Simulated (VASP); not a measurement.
# KCl3: results and run times by method

The system is a crystal of composition KCl3. A run at the r²SCAN level (8 atoms, 5×5×8 k mesh) needed 36 min in VASP, with 1 MPI rank on an AMD EPYC (Zen 5).

Starting cell: 8 atoms, space group P6_3/m, edges of 7.721, 7.721 and 4.382 Å, angles of 90°, 90° and 60°, 28.28 Å³ per atom. Relaxation of cell and atoms, computed with VASP 6.6.1. Settings: plane waves to 500 eV with PAW (Cl, K_sv); a 3×3×4 k mesh; no spin polarisation. PBE took 96 min with 1 MPI rank on an Intel Xeon Platinum 8481C (Sapphire Rapids). Result: relaxed volume 27.87 Å³/atom, no gap.

Another cell: 8 atoms, space group P6_3/m, edges of 7.699, 7.699 and 4.369 Å, angles of 90°, 90° and 60°, 28.04 Å³ per atom. Single point with forces and stress, run with VASP 6.6.1. Settings: plane waves to 550 eV with PAW (Cl, K_sv); a 5×5×8 k mesh; no spin polarisation. r²SCAN took 36 min with 1 MPI rank on an AMD EPYC (Zen 5). Result: no gap, pressure 1.7 GPa, largest force 0.313 eV/Å.

The time of r²SCAN includes a first step with PBE, which took 8.8 min.

Each step of the r²SCAN run was launched with `mpirun -np 1 vasp_std > vasp.out`.

Each time is the wall time of a single run on a shared host, where other jobs can slow it. The results hold for the settings shown, and need not be converged.
